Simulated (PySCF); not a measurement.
# C21H18O4S: results and run times by method

C21H18O4S (SMILES Cc1ccc(S(=O)(=O)OC(C(=O)c2ccccc2)c2ccccc2)cc1) has 44 atoms, and is taken here as neutral and with spin multiplicity 1. An NMR calculation at the PBE0/pcSseg-1 level (539 basis functions) took 61 s in PySCF, on 2 threads of an AMD EPYC 9R45 (Zen 5). Every run below took under five minutes.

Neighbour distances include: S–O 1.43 to 1.62 Å, C–S 1.77 Å, C–O 1.21 to 1.42 Å, C–C 1.38 to 1.54 Å. NMR calculation, run with PySCF 2.14.0 (with in-house routines). Settings: pcSseg-1 (539 functions); density fitting; continuum solvent, chloroform. PBE0 took 61 s on 2 threads of an AMD EPYC 9R45 (Zen 5). Result: mean C shielding 53.8 ppm, mean H shielding 24.60 ppm, HOMO–LUMO gap 5.62 eV.

Another geometry was used too. Neighbour distances include: S–O 1.43 to 1.62 Å, C–S 1.78 Å, C–O 1.21 to 1.42 Å, C–C 1.38 to 1.54 Å. NMR calculation, computed with PySCF 2.14.0 (with in-house routines). Settings: pcSseg-1 (539 functions); density fitting. KT3 took 70 s on 2 threads of an Arm Neoverse N1. Result: mean C shielding 63.2 ppm, mean H shielding 25.09 ppm, HOMO–LUMO gap 3.47 eV.

Times are wall-clock times, each measured once on a shared host, where other jobs can slow it. Results belong to these settings; their convergence is not shown here.
